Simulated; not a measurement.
How long does r²SCAN take for C6H4BCl?

C6H4BCl (SMILES C#CC1=C(Cl)BC=C1) has 12 atoms, and is taken here as neutral and with spin multiplicity 1. A run at the r²SCAN-D4/def2-SVP level (136 basis functions) finished in 1.5 s, on 2 threads of an Intel Xeon 6975P-C (Granite Rapids). Every run below took under ten seconds.

Neighbour distances include: C–Cl 1.72 Å, C–C 1.20 to 1.49 Å, B–C 1.57 Å, C–H 1.05 to 1.08 Å. Single points, computed with an electronic-structure code. Each run used 2 threads of an Intel Xeon 6975P-C (Granite Rapids).

Method     Basis                     Energy (hartree)  HOMO–LUMO gap (eV)  Wall time  Notes
r²SCAN-D4  def2-SVP (136 functions)  −715.44560        1.45                1.5 s      no search from other starts
HF         STO-3G (48 functions)     −705.55137        –                   0.24 s

No cost ratio is given, since the runs differ in settings.

The r²SCAN-D4/def2-SVP run was launched with:
    dft run input.yaml --threads 2 --pin off --max-ram 5220MiB --events-out events.jsonl --progress --plain --runs-dir runs

Each time is the wall time of a single run on a host shared with other jobs, which makes it rough. The program was a development build of December 2026, and later builds may differ in speed. Unless noted, its times include a search for a lower state from other starts. The results hold for the settings shown, and need not be converged.
